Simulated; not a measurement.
# NaAlNH3 at 6 levels of theory: results, times and hardware

NaAlNH3 has 6 atoms, and is taken here as neutral and with spin multiplicity 1. A run at the CCSD(T)/def2-TZVPP level (147 basis functions) finished in 19 s, on 2 threads of an Arm Neoverse V1. Every run below took under a minute.

Neighbour distances include: Na–Al 2.86 Å, Al–N 1.73 Å, Na–N 2.15 Å, Al–H 1.59 to 1.65 Å. Single points, computed with an electronic-structure code. Settings: def2-TZVPP (147 functions). Each run used 2 threads of an Arm Neoverse V1.
- PBE-D4: 1.6 s; energy −461.00805 hartree
- r²SCAN-D4: 3.7 s; energy −461.24265 hartree
- B3LYP-D4: 2.5 s; energy −461.37784 hartree
- PBE0-D4: 2.1 s; energy −461.04593 hartree, HOMO–LUMO gap 4.35 eV
- ωB97M-V: 8.5 s; energy −461.27147 hartree
- CCSD(T) (7 frozen orbitals): 19 s; energy −460.53548 hartree, correlation energy −0.52451 hartree

With matching settings and hardware, r²SCAN-D4 took about 2.4 times as long as PBE-D4, ωB97M-V about 5.5 times and CCSD(T) about 12 times.

The CCSD(T) run was launched with `dft run in.yaml --threads 2 --pin off --events-out ev --progress --plain --max-ram 4352MiB`.

Each time is the wall time of a single run on a host shared with other jobs, which makes it rough. The times of the program are those of a development build of December 2026. Unless noted, its times include a search for a lower state from other starts. The results hold for the settings shown, and need not be converged.
